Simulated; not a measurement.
# Timings for CH5B2N: LDA, CCSD(T) and more

CH5B2N (SMILES BC=NB) has 9 atoms, and is taken here as neutral and with spin multiplicity 1. A run at the CCSD(T)/def2-TZVPP level (194 basis functions) took 45 s, on 2 threads of an Arm Neoverse V1. Every run below took under a minute.

Neighbour distances include: C–N 1.26 Å, B–N 1.34 Å, B–C 1.56 Å, C–H 1.10 Å. Single points, computed with an electronic-structure code. Each one ran with 2 threads of an Arm Neoverse V1.

| Method | Basis | Energy (hartree) | Correlation energy (hartree) | HOMO–LUMO gap (eV) | Dipole (D) | Wall time | Notes |
| --- | --- | --- | --- | --- | --- | --- | --- |
| LDA | def2-TZVPP (194 functions) | −144.16901 | – | 2.49 | – | 1.1 s |  |
| BLYP-D4 | def2-TZVPP (194 functions) | −145.53698 | – | 2.61 | – | 1.7 s |  |
| B97M-V | def2-TZVPP (194 functions) | −145.59390 | – | 3.10 | – | 8.0 s |  |
| r²SCAN-D4 | def2-TZVPP (194 functions) | −145.48788 | – | 3.00 | 1.24 | 4.2 s | also forces |
| BHLYP-D4 | def2-TZVPP (194 functions) | −145.50668 | – | 7.08 | – | 2.3 s |  |
| HSE06-D4 | def2-TZVPP (194 functions) | −145.38351 | – | 4.01 | – | 2.5 s |  |
| PBE0-D4 | def2-TZVPP (194 functions) | −145.39276 | – | 4.80 | – | 2.4 s |  |
| B2PLYP | def2-TZVPP (194 functions) | −145.44826 | – | – | – | 4.3 s | 4 frozen orbitals |
| MP2 | def2-QZVPP (378 functions) | −145.22084 | −0.59494 | – | – | 18 s | 4 frozen orbitals |
| RPA@PBE | def2-TZVPP (194 functions) | −145.54278 | −0.96985 | – | – | 4.2 s | 4 frozen orbitals |
| CCSD(T) | def2-TZVPP (194 functions) | −145.24173 | −0.62265 | – | – | 45 s | 4 frozen orbitals |

With matching settings and hardware, B2PLYP/def2-TZVPP took about 4.1 times as long as LDA/def2-TZVPP, RPA@PBE/def2-TZVPP about 4.0 times and CCSD(T)/def2-TZVPP about 43 times. No ratio to LDA/def2-TZVPP is drawn for r²SCAN-D4/def2-TZVPP or MP2/def2-QZVPP, since the runs differ in settings.

The CCSD(T)/def2-TZVPP run was launched with `dft run in.yaml --threads 2 --pin off --events-out ev --progress --plain --max-ram 4352MiB`.

Times are wall-clock times, each measured once on a shared host, where other jobs can slow it. The program was a development build of December 2026, and later builds may differ in speed. Unless noted, its times include a search for a lower state from other starts. The results hold for the settings shown, and need not be converged.
